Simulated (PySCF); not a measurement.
# C6H10S: results and run times by method

C6H10S (SMILES CC#CCSCC) has 17 atoms, and is taken here as neutral and with spin multiplicity 1. An NMR calculation at the PBE0/IGLO-II level (227 basis functions) took 36 s in PySCF, on 1 thread of an Arm Neoverse V1. Every run below took under a minute.

Neighbour distances: C–S 1.82 to 1.84 Å, C–C 1.20 to 1.52 Å, C–H 1.09 Å. NMR calculations, computed with PySCF 2.14.0 (with in-house routines). Settings: density fitting. Each run used 1 thread of an Arm Neoverse V1.

| Method | Basis | Mean C shielding (ppm) | Mean H shielding (ppm) | HOMO–LUMO gap (eV) | Wall time | Notes |
| --- | --- | --- | --- | --- | --- | --- |
| KT2 | def2-SVP (152 functions) | 159.6 | 29.55 | 4.74 | 37 s | also field gradients and a triplet excitation |
| HSE06 | def2-SVP (152 functions) | 158.9 | 29.68 | 6.33 | 26 s | continuum solvent, tetrahydrofuran |
| PBE0 | IGLO-II (227 functions) | 149.8 | 29.80 | 6.99 | 36 s | continuum solvent, water; also field gradients |

No ratio to KT2/def2-SVP is drawn for HSE06/def2-SVP or PBE0/IGLO-II, since the runs differ in settings.

Each time is the wall time of a single run on a host shared with other jobs, which makes it rough. The results hold for the settings shown, and need not be converged.
